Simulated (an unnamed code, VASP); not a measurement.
# What PBE and r²SCAN cost for NaInTe2

The system is a crystal of composition NaInTe2. A run at the r²SCAN level (8 atoms, 4×4×4 k mesh) finished in 19 min in VASP, with 1 MPI rank on an Intel Xeon Platinum 8488C (Sapphire Rapids).

Starting cell: 8 atoms, space group I4/mcm, edges of 6.943 Å, angles of 105.9°, 105.9° and 117°, 31.79 Å³ per atom. Relaxation of cell and atoms, computed with the unnamed code. Settings: plane waves to 420 eV with PAW; a 6×6×6 k mesh; no spin polarisation; PBE-D3(BJ). Result: relaxed volume 29.74 Å³/atom, gap 0.52 eV.

Another cell: 8 atoms, space group I4/mcm, edges of 6.978 Å, angles of 104.8°, 104.8° and 119.2°, 31.97 Å³ per atom. Single point with forces and stress, computed with VASP 6.6.1. Settings: plane waves to 520 eV with PAW (In_d, Na_pv, Te); a 4×4×4 k mesh; no spin polarisation. r²SCAN took 19 min with 1 MPI rank on an Intel Xeon Platinum 8488C (Sapphire Rapids). Result: gap 1.40 eV, pressure 3.0 GPa, largest force 1.233 eV/Å.

The forces show that the atoms are well away from equilibrium. The time of r²SCAN includes a first step with PBE, which took 3.4 min.

Each step of the r²SCAN run was launched with `mpirun -np 1 vasp_std > vasp.out`.

Each time is the wall time of a single run on a shared host, where other jobs can slow it. Gaps are read on the k mesh, which can miss the band edges. Results belong to these settings; their convergence is not shown here.
